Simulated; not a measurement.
# Timings for Ga35N35O: PBE, HSE06 and more

The system is a supercell of composition Ga35N35O with a charge of −1 per cell. A run at the HSE06 level (71 atoms, 1×1×1 shifted k mesh) needed 67 s, on one NVIDIA H100 GPU and 4 threads of an AMD EPYC 7R13 (Zen 3), building on an earlier run. Every run below took under five minutes.

Cell: 71 atoms, edges of 9.656, 9.656 and 10.487 Å, angles of 90°, 90° and 120°, 11.93 Å³ per atom. Single points with forces, computed with an electronic-structure code. Settings: spin-polarised; total moment held. Hardware for each run: one NVIDIA H100 GPU and 4 threads of an AMD EPYC 7R13 (Zen 3).
- PBE (plane waves to 420 eV with PAW (an earlier set); 2×2×2 shifted mesh; started from an earlier run; also populations, field gradients and analysis of states): 19 s; gap 0.19 eV, largest force 0.076 eV/Å, net moment 1.00 μB
- r²SCAN (plane waves to 500 eV with PAW (an earlier set); 2×2×2 shifted mesh): 11 s; gap 0.24 eV, largest force 0.304 eV/Å, net moment 1.00 μB
- HSE06 (plane waves to 420 eV with PAW (an earlier set); 1×1×1 shifted mesh; started from an earlier run; also populations, field gradients and analysis of states): 67 s; gap 0.75 eV, largest force 0.407 eV/Å, net moment 1.00 μB

No ratio to PBE is drawn for r²SCAN or HSE06, since the runs differ in settings. At one k point in this cell, the results of HSE06 may be off.

Each time is the wall time of a single run on a host shared with other jobs, which makes it rough. Other jobs may have used the GPU too. The times of the program are those of a development build of December 2026. With spin, its times can include a search for a lower state. Gaps lie between the cell's highest filled and lowest empty level on the k mesh. The 1×1×1 mesh is coarse, and a denser one would cost more. The results hold for the settings shown, and need not be converged.
